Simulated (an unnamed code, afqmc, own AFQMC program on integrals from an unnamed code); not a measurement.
# C2H3 at 15 levels of theory: results, times and hardware

C2H3 has 5 atoms, and is taken here with a charge of +1 and with spin multiplicity 1. A run at the CCSDT(Q)/cc-pVDZ level (43 basis functions) finished in 19 s in the unnamed code, on 1 thread of an AMD EPYC 9B45 (Zen 5).

Neighbour distances: C–C 1.43 Å, C–H 1.10 to 1.12 Å. Single points, run with the unnamed code.

| Method | Basis | Energy (hartree) | Correlation energy (hartree) | Wall time | Hardware | Notes |
| --- | --- | --- | --- | --- | --- | --- |
| LDA | cc-pVDZ (43 functions) | −76.74351 | – | 0.18 s | 1 thread, AMD EPYC 9B45 (Zen 5) | unrestricted |
| PBE | cc-pVDZ (43 functions) | −77.39770 | – | 0.54 s | 1 thread, AMD EPYC 9B45 (Zen 5) | unrestricted |
| r²SCAN | cc-pVDZ (43 functions) | −77.45369 | – | 3.4 s | 1 thread, Intel Xeon 6975P-C (Granite Rapids) | unrestricted |
| HF | cc-pVDZ (43 functions) | −77.02648 | – | 0.18 s | 1 thread, AMD EPYC 9B45 (Zen 5) | unrestricted |
| B3LYP | cc-pVDZ (43 functions) | −77.51091 | – | 0.48 s | 1 thread, AMD EPYC 9B45 (Zen 5) | unrestricted |
| PBE0 | cc-pVDZ (43 functions) | −77.40643 | – | 1.3 s | 1 thread, Intel Xeon 6975P-C (Granite Rapids) | unrestricted |
| ωB97M-V | cc-pVDZ (43 functions) | −77.47118 | – | 1.9 s | 1 thread, Intel Xeon 6975P-C (Granite Rapids) | unrestricted |
| B2PLYP | cc-pVDZ (43 functions) | −77.41951 | – | 1.3 s | 1 thread, AMD EPYC 9B45 (Zen 5) | 2 frozen orbitals; unrestricted |
| RPA@PBE | cc-pVDZ (43 functions) | −77.42163 | −0.42090 | 0.72 s | 1 thread, AMD EPYC 9B45 (Zen 5) | 2 frozen orbitals; unrestricted |
| SC-NEVPT2(4,5) | cc-pVDZ (43 functions) | −77.25185 | – | 0.42 s | 1 thread, AMD EPYC 9B45 (Zen 5) | frozen core |
| CCSD(T) | cc-pVDZ (43 functions) | −77.29169 | −0.26521 | 2.0 s | 1 thread, AMD EPYC 9B45 (Zen 5) | 2 frozen orbitals; unrestricted; also forces |
| CCSD(T) | def2-TZVPP (104 functions) | −77.35901 | −0.31506 | 2.8 s | 1 × NVIDIA H100 + 1 thread, AMD EPYC 7R13 (Zen 3) | 2 frozen orbitals |
| BCCD(T) | cc-pVDZ (43 functions) | −77.29208 | −0.26561 | 1.1 s | 1 thread, AMD EPYC 9B45 (Zen 5) | 2 frozen orbitals; unrestricted |
| CCSDT | cc-pVDZ (43 functions) | −77.29302 | −0.26947 | 8.5 s | 1 thread, AMD EPYC 9B45 (Zen 5) | 2 frozen orbitals; also forces |
| CCSDT(Q) | cc-pVDZ (43 functions) | −77.29358 | −0.26710 | 19 s | 1 thread, AMD EPYC 9B45 (Zen 5) | 2 frozen orbitals; unrestricted |

No ratio to PBE/cc-pVDZ is drawn for the higher levels, because of different hardware or settings or searches for a lower state. ⟨S²⟩ of the unrestricted determinant reaches 0.31, against 0.00 for a pure spin state. CCSDT(Q)/cc-pVDZ lies 1.89 millihartree below CCSD(T)/cc-pVDZ. The T1 diagnostic reaches 0.099, so coupled cluster is less dependable here than usual.

The geometry is the same as above. Single point, computed with afqmc (an in-house AFQMC program). Settings: cc-pVDZ (43 functions); unrestricted; 10 correlated electrons; integrals made beforehand. AFQMC/CISD (phaseless, with the CISD trial state; statistical error 0.63 millihartree) result: energy −77.29398 hartree.

The CCSDT(Q)/cc-pVDZ run was launched with `dft run in.yaml --threads 1 --pin off --events-out ev --progress --plain --max-ram 2393MiB`.

Each time is the wall time of a single run on a host shared with other jobs, which makes it rough. Other jobs may have used the GPU too. The unnamed code was a development build of December 2026, and later builds may differ in speed. Unless noted, its times include a search for a lower state from other starts. Results belong to these settings; their convergence is not shown here.
